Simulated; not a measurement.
# What r²SCAN and CCSD(T) cost for CH5F2N2

CH5F2N2 (SMILES N[NH2+]C(F)F) has 10 atoms, and is taken here with a charge of +1 and with spin multiplicity 1. A run at the CCSD(T)/def2-SVP level (95 basis functions) finished in 7.5 s, on 2 threads of an Arm Neoverse V1. Every run below took under ten seconds.

Neighbour distances include: C–F 1.32 Å, N–N 1.43 Å, C–N 1.54 Å, N–H 1.02 to 1.03 Å. Single points, run with an electronic-structure code. Each one ran with 2 threads of an Arm Neoverse V1.

| Method | Basis | Energy (hartree) | Correlation energy (hartree) | Wall time | Notes |
| --- | --- | --- | --- | --- | --- |
| MP2 | def2-TZVPP (225 functions) | −349.49636 | −1.07960 | 4.2 s | 5 frozen orbitals |
| CCSD(T) | def2-SVP (95 functions) | −348.88688 | −0.89777 | 7.5 s | 5 frozen orbitals |

No cost ratio is given, since the runs differ in settings.

Another geometry was used too. Neighbour distances include: C–F 1.32 Å, N–N 1.41 Å, C–N 1.54 Å, N–H 1.02 to 1.04 Å. Single point, computed with an electronic-structure code. Settings: def2-SVP (95 functions); no search from other starts. r²SCAN-D4 took 1.6 s on 2 threads of an Arm Neoverse V1. Result: energy −349.55655 hartree.

The CCSD(T)/def2-SVP run was launched with `dft run input.yaml --threads 2 --pin off --max-ram 4350MiB --events-out events.jsonl --progress --plain --runs-dir runs`.

Times are wall-clock times, each measured once on a host shared with other jobs, which makes it rough. The program was a development build of December 2026, and later builds may differ in speed. Unless noted, its times include a search for a lower state from other starts. Results belong to these settings; their convergence is not shown here.
